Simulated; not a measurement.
# Sr6Se6: results and run times by method

Sr6Se6 has 12 atoms, and is taken here as neutral and with spin multiplicity 1. A run at the PBE0-D4/def2-SVP level (330 basis functions) needed 67 s, on 4 threads of an Arm Neoverse V1, building on an earlier run. Every run below took under five minutes.

Neighbour distances: Sr–Sr 3.90 to 4.18 Å, Sr–Se 2.92 to 3.11 Å. Single points, run with an electronic-structure code. Settings: def2-SVP (330 functions); no search from other starts; core potential; started from an earlier run. Hardware for each run: 4 threads of an Arm Neoverse V1.
- PBE-D4: 20 s; energy −14590.59775 hartree, HOMO–LUMO gap 2.63 eV
- r²SCAN-D4: 59 s; energy −14592.84055 hartree, HOMO–LUMO gap 3.28 eV
- PBE0-D4 (also forces): 67 s; energy −14591.04748 hartree, HOMO–LUMO gap 4.10 eV

No ratio to PBE-D4 is drawn for r²SCAN-D4 or PBE0-D4, because of different settings or a start from an earlier run.

The PBE0-D4 run was launched with `dft run in.yaml --threads 4 --pin off --events-out ev --progress --plain --max-ram 6963MiB`.

Each time is the wall time of a single run on a host shared with other jobs, which makes it rough. The program was a development build of December 2026, and later builds may differ in speed. Results belong to these settings; their convergence is not shown here.
